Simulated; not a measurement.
# SeO2: results and run times by method

The system is a crystal of composition SeO2. A relaxation of cell and atoms at the r²SCAN+rVV10 level (3 atoms, 12×12×12 k mesh) finished in 27 s, on 2 threads of an AMD EPYC 7R13 (Zen 3). Every run below took under a minute.

Starting cell: 3 atoms, space group I4/mmm, edges of 4.810 Å, angles of 147°, 147° and 47.3°, 10.94 Å³ per atom. Relaxation of cell and atoms, computed with an electronic-structure code. Settings: plane waves to 500 eV with PAW; a 12×12×12 k mesh; no spin polarisation. r²SCAN+rVV10 took 27 s on 2 threads of an AMD EPYC 7R13 (Zen 3). Result: relaxed volume 10.74 Å³/atom, no gap.

Starting cell: 3 atoms, space group I4/mmm, edges of 5.354 Å, angles of 147.3°, 147.3° and 47°, 14.91 Å³ per atom. Relaxation of cell and atoms, run with an electronic-structure code. Settings: plane waves to 420 eV with PAW; an 8×8×8 k mesh; no spin polarisation. PBE took 34 s on 1 thread of an Arm Neoverse V1. Result: relaxed volume 13.02 Å³/atom, no gap.

The r²SCAN+rVV10 run was launched with `dft run input.yaml --threads 2 --pin off --max-ram 18432MiB --backend cpu --events-out ev --progress --plain --runs-dir out`.

Times are wall-clock times, each measured once on a shared host, where other jobs can slow it. The times of the program are those of a development build of December 2026. Results belong to these settings; their convergence is not shown here.
